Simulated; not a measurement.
# Timings for NaTaN2: PBE and r²SCAN

The system is a crystal of composition NaTaN2. A run at the r²SCAN level (4 atoms, 12×12×6 k mesh) took 10 s, on 1 thread of an Arm Neoverse V1, building on an earlier run.

Cell: 4 atoms, space group P-3m1, edges of 3.120, 3.120 and 5.962 Å, angles of 90°, 90° and 120°, 12.57 Å³ per atom. Single points, computed with an electronic-structure code. Settings: no spin polarisation. Hardware for each run: 1 thread of an Arm Neoverse V1.
- PBE (plane waves to 420 eV with PAW; 6×6×4 mesh; also forces and stress): 2.0 s; gap 1.25 eV, pressure 0.0 GPa, largest force 0.023 eV/Å
- r²SCAN (plane waves to 500 eV with PAW; 12×12×6 mesh; started from an earlier run; also analysis of states): 10 s; gap 1.55 eV

No cost ratio is given, since the runs differ in settings.

The r²SCAN run was launched with `dft run input.yaml --threads 1 --pin off --max-ram 3072MiB --backend cpu --events-out ev --progress --plain --runs-dir out`.

Times are wall-clock times, each measured once on a host shared with other jobs, which makes it rough. The times of the program are those of a development build of December 2026. Gaps are read on the k mesh, which can miss the band edges. Results belong to these settings; their convergence is not shown here.
